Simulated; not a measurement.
The cost of calculations on Cu2O

The system is a periodic cell of composition Cu2O. A run at the HSE06 level (162 atoms, 1×1×1 shifted k mesh) finished in 9.4 min, on one NVIDIA GB300 GPU and 8 threads of an Arm Neoverse V2. Every run below took under ten minutes.

Cell: 162 atoms, space group Pn-3m, edges of 12.667 Å, angles of 90°, 12.55 Å³ per atom. Single points with forces, populations and analysis of states, computed with an electronic-structure code. Settings: a 1×1×1 shifted k mesh; no spin polarisation; symmetry off. Each run used one NVIDIA GB300 GPU and 8 threads of an Arm Neoverse V2.

Method  Basis        Gap (eV)  Wall time  Notes
PBEsol  PAW, 420 eV  0.80      79 s       also stress
r²SCAN  PAW, 500 eV  1.07      1.8 min
HSE06   PAW, 420 eV  2.34      9.4 min

No ratio to PBEsol is drawn for r²SCAN or HSE06, since the runs differ in settings. From PBEsol to HSE06 the gap goes from 0.80 to 2.34 eV. At one k point in this cell, the results of HSE06 may be off.

Each time is the wall time of a single run on a shared host, where other jobs can slow it. Other jobs may have used the GPU too. The program was a development build of December 2026, and later builds may differ in speed. Gaps are read on the k mesh, which can miss the band edges. The results hold for the settings shown, and need not be converged.
